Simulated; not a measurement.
# Timings for GaSiH4F: LDA, CCSD(T) and more

GaSiH4F (SMILES F[SiH2][GaH2]) has 7 atoms, and is taken here as neutral and with spin multiplicity 1. A run at the CCSD(T)/def2-TZVPP level (177 basis functions) finished in 15 s, on 2 threads of an Intel Xeon 6975P-C (Granite Rapids). Every run below took under a minute.

Neighbour distances: Ga–Si 2.42 Å, Si–F 1.61 Å, Ga–H 1.57 Å, Si–H 1.49 Å. Single points, computed with an electronic-structure code. Hardware for each run: 2 threads of an Intel Xeon 6975P-C (Granite Rapids).

| Method | Basis | Energy (hartree) | Correlation energy (hartree) | HOMO–LUMO gap (eV) | Dipole (D) | Wall time | Notes |
| --- | --- | --- | --- | --- | --- | --- | --- |
| LDA | def2-TZVPP (177 functions) | −2311.81976 | – | 3.31 | – | 0.60 s |  |
| revPBE-D4 | def2-TZVPP (177 functions) | −2316.45759 | – | 3.54 | – | 0.95 s |  |
| B97M-V | def2-TZVPP (177 functions) | −2316.20787 | – | 3.84 | – | 3.6 s |  |
| r²SCAN-D4 | def2-TZVPP (177 functions) | −2316.60377 | – | 3.96 | 1.15 | 2.2 s | also forces |
| CAM-B3LYP-D4 | def2-TZVPP (177 functions) | −2316.79045 | – | 7.58 | – | 1.7 s |  |
| HSE06-D4 | def2-TZVPP (177 functions) | −2316.19978 | – | 4.62 | – | 1.6 s |  |
| PBE0-D4 | def2-TZVPP (177 functions) | −2316.21177 | – | 5.38 | – | 1.4 s |  |
| B2PLYP | def2-TZVPP (177 functions) | −2316.14176 | – | – | – | 2.5 s | 15 frozen orbitals |
| MP2 | def2-QZVPP (336 functions) | −2314.98747 | −0.88581 | – | – | 9.0 s | 15 frozen orbitals |
| RPA@PBE | def2-TZVPP (177 functions) | −2314.98057 | −0.99479 | – | – | 2.1 s | 15 frozen orbitals |
| CCSD(T) | def2-TZVPP (177 functions) | −2314.69663 | −0.64997 | – | – | 15 s | 15 frozen orbitals |

At the same numerical settings on the same kind of machine, B2PLYP/def2-TZVPP took about 0.69 times as long as B97M-V/def2-TZVPP, RPA@PBE/def2-TZVPP about 0.60 times and CCSD(T)/def2-TZVPP about 4.2 times. A ratio under one can come from fewer iterations or a quieter host. No ratio to B97M-V/def2-TZVPP is drawn for MP2/def2-QZVPP, since the runs differ in settings.

The CCSD(T)/def2-TZVPP run was launched with `dft run in.yaml --threads 2 --pin off --events-out ev --progress --plain --max-ram 4352MiB`.

Each time is the wall time of a single run on a host shared with other jobs, which makes it rough. The program was a development build of December 2026, and later builds may differ in speed. Unless noted, its times include a search for a lower state from other starts. Results belong to these settings; their convergence is not shown here.
